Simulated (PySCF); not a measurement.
# C2H6OP2: results and run times by method

C2H6OP2 (SMILES [H]P=PCOC) has 11 atoms, and is taken here as neutral and with spin multiplicity 1. An NMR calculation at the PBE0/pcSseg-1 level (129 basis functions) finished in 6.5 s in PySCF, on 1 thread of an Intel Xeon 6975P-C (Granite Rapids). Every run below took under a minute.

Neighbour distances include: P–P 2.02 Å, C–P 1.90 Å, C–O 1.38 to 1.40 Å, P–H 1.44 Å. NMR calculations, run with PySCF 2.14.0 (with in-house routines). Settings: density fitting. Each one ran with 1 thread of an Intel Xeon 6975P-C (Granite Rapids).
- PBE (pcSseg-2, 278 functions): 32 s; mean C shielding 103.1 ppm, mean H shielding 26.20 ppm, HOMO–LUMO gap 2.63 eV
- PBE0 (pcSseg-1, 129 functions; continuum solvent, benzene): 6.5 s; mean C shielding 113.5 ppm, mean H shielding 26.40 ppm, HOMO–LUMO gap 4.59 eV

No cost ratio is given, since the runs differ in settings.

Each time is the wall time of a single run on a host shared with other jobs, which makes it rough. The results hold for the settings shown, and need not be converged.
